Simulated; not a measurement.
# Timings for CdGa15N16: PBE, HSE06 and more

The system is a supercell of composition CdGa15N16 with a charge of +1 per cell. A run at the HSE06 level (32 atoms, 1×1×1 shifted k mesh) needed 31 s, on 8 threads of an Intel Xeon 6975P-C (Granite Rapids), building on an earlier run. Every run below took under a minute.

Cell: 32 atoms, edges of 6.437, 6.437 and 10.487 Å, angles of 90°, 90° and 120°, 11.76 Å³ per atom. Single points with forces, computed with an electronic-structure code. Settings: a 1×1×1 shifted k mesh; no spin polarisation. Hardware for each run: 8 threads of an Intel Xeon 6975P-C (Granite Rapids).
- LDA (plane waves to 420 eV with PAW (an earlier set)): 1.8 s; gap 0.06 eV, largest force 0.105 eV/Å
- PBE (plane waves to 550 eV with PAW (an earlier set)): 2.6 s; gap 0.05 eV, largest force 0.017 eV/Å
- r²SCAN (plane waves to 500 eV with PAW (an earlier set)): 3.1 s; gap 0.07 eV, largest force 0.111 eV/Å
- HSE06 (plane waves to 420 eV with PAW (an earlier set); started from an earlier run; also populations and analysis of states): 31 s; gap 0.58 eV, largest force 0.359 eV/Å

No ratio to PBE is drawn for r²SCAN or HSE06, since the runs differ in settings. From LDA to HSE06 the gap goes from 0.06 to 0.58 eV. At one k point in this cell, the results of HSE06 may be off.

The HSE06 run was launched with `dft run input.yaml --threads 8 --pin off --max-ram 18841MiB --backend cpu --events-out ev --progress --plain --runs-dir out`.

Each time is the wall time of a single run on a shared host, where other jobs can slow it. The program was a development build of December 2026, and later builds may differ in speed. Gaps lie between the cell's highest filled and lowest empty level on the k mesh. The 1×1×1 mesh is coarse, and a denser one would cost more. Results belong to these settings; their convergence is not shown here.
